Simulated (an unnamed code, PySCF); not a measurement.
# C4H4FN2: results and run times by method

C4H4FN2 (SMILES C[N+]#CC(F)C#N) has 11 atoms, and is taken here with a charge of +1 and with spin multiplicity 1. A TDDFT calculation at the PBE0/def2-SVPD level (175 basis functions) finished in PySCF, on 1 thread of an Arm Neoverse V1.

Neighbour distances: C–F 1.36 Å, C–N 1.14 to 1.36 Å, C–C 1.44 to 1.48 Å, C–H 1.09 to 1.11 Å. Single points, computed with the unnamed code. Hardware for each run: 2 threads of an Intel Xeon.
- r²SCAN-D4 (def2-SVP, 118 functions; no search from other starts): 1.5 s; energy −363.32802 hartree
- HF (STO-3G, 39 functions): 0.24 s; energy −357.15755 hartree

No ratio is drawn from the two times, since the runs differ in settings.

Neighbour distances: C–F 1.36 Å, C–N 1.14 to 1.36 Å, C–C 1.44 to 1.48 Å, C–H 1.09 to 1.11 Å. TDDFT calculation with polarisability, run with PySCF 2.14.0 (with in-house routines). Settings: def2-SVPD (175 functions); density fitting; PBE0 (6 singlets and 2 triplets) on 1 thread of an Arm Neoverse V1. Result: lowest singlet excitation 5.71 eV, HOMO–LUMO gap 7.08 eV.

The r²SCAN-D4/def2-SVP run was launched with `dft run input.yaml --threads 2 --pin off --max-ram 4350MiB --events-out events.jsonl --progress --plain --runs-dir runs`.

Times are wall-clock times, each measured once on a shared host, where other jobs can slow it. The unnamed code was a development build of December 2026, and later builds may differ in speed. Unless noted, its times include a search for a lower state from other starts. Results belong to these settings; their convergence is not shown here.
